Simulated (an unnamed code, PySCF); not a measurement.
# Timings for CH9NOSi3: r²SCAN, PBE0 and more

CH9NOSi3 (SMILES C=N[SiH2][SiH2]O[SiH3]) has 15 atoms, and is taken here as neutral and with spin multiplicity 1.

Neighbour distances include: Si–Si 2.30 Å, Si–O 1.61 to 1.63 Å, Si–N 1.72 Å, C–N 1.25 Å. Single points, run with the unnamed code. Each one ran with 4 threads of an Arm Neoverse V1.
- r²SCAN-D4 (def2-SVP, 141 functions; no search from other starts): 2.2 s; energy −1041.43150 hartree
- HF (STO-3G, 51 functions): 0.20 s; energy −1027.04390 hartree

No ratio is drawn from the two times, since the runs differ in settings.

Neighbour distances include: Si–Si 2.30 Å, Si–O 1.61 to 1.63 Å, Si–N 1.72 Å, C–N 1.25 Å. NMR calculation with field gradients and fields on a grid, run with PySCF 2.14.0 (with in-house routines). Settings: pcSseg-1 (168 functions); density fitting; PBE0. Result: mean C shielding 14.7 ppm, mean H shielding 25.68 ppm, HOMO–LUMO gap 6.05 eV.

The r²SCAN-D4/def2-SVP run was launched with `dft run input.yaml --threads 4 --pin off --max-ram 7830MiB --events-out events.jsonl --progress --plain --runs-dir runs`.

Times are wall-clock times, each measured once on a shared host, where other jobs can slow it. The unnamed code was a development build of December 2026, and later builds may differ in speed. Unless noted, its times include a search for a lower state from other starts. The results hold for the settings shown, and need not be converged.
